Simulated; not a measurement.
# NaAlF4 at 2 levels of theory: results, times and hardware

The system is a crystal of composition NaAlF4. A relaxation of cell and atoms at the r²SCAN+rVV10 level (12 atoms, 6×6×4 k mesh) took 34 s, on one NVIDIA H100 GPU and 2 threads of an AMD EPYC 7R13 (Zen 3).

Starting cell: 12 atoms, space group Cmcm, edges of 7.721, 7.721 and 5.277 Å, angles of 90°, 90° and 152.7°, 12.01 Å³ per atom. Relaxation of cell and atoms, run with an electronic-structure code. Settings: plane waves to 500 eV with PAW; a 6×6×4 k mesh; no spin polarisation. r²SCAN+rVV10 took 34 s on one NVIDIA H100 GPU and 2 threads of an AMD EPYC 7R13 (Zen 3). Result: relaxed volume 11.66 Å³/atom, gap 7.67 eV.

Starting cell: 12 atoms, space group Cmcm, edges of 7.640, 7.640 and 5.228 Å, angles of 90°, 90° and 152.6°, 11.69 Å³ per atom. Relaxation of cell and atoms, computed with an electronic-structure code. Further output: fields on a grid. Settings: plane waves to 420 eV with PAW; a 6×6×4 k mesh; no spin polarisation. PBEsol took 41 s on one NVIDIA H100 GPU and 2 threads of an AMD EPYC 7R13 (Zen 3). Result: relaxed volume 12.01 Å³/atom, gap 6.77 eV.

Times are wall-clock times, each measured once on a host shared with other jobs, which makes it rough. Other jobs may have used the GPU too. The times of the program are those of a development build of December 2026. Gaps are read on the k mesh, which can miss the band edges. The results hold for the settings shown, and need not be converged.
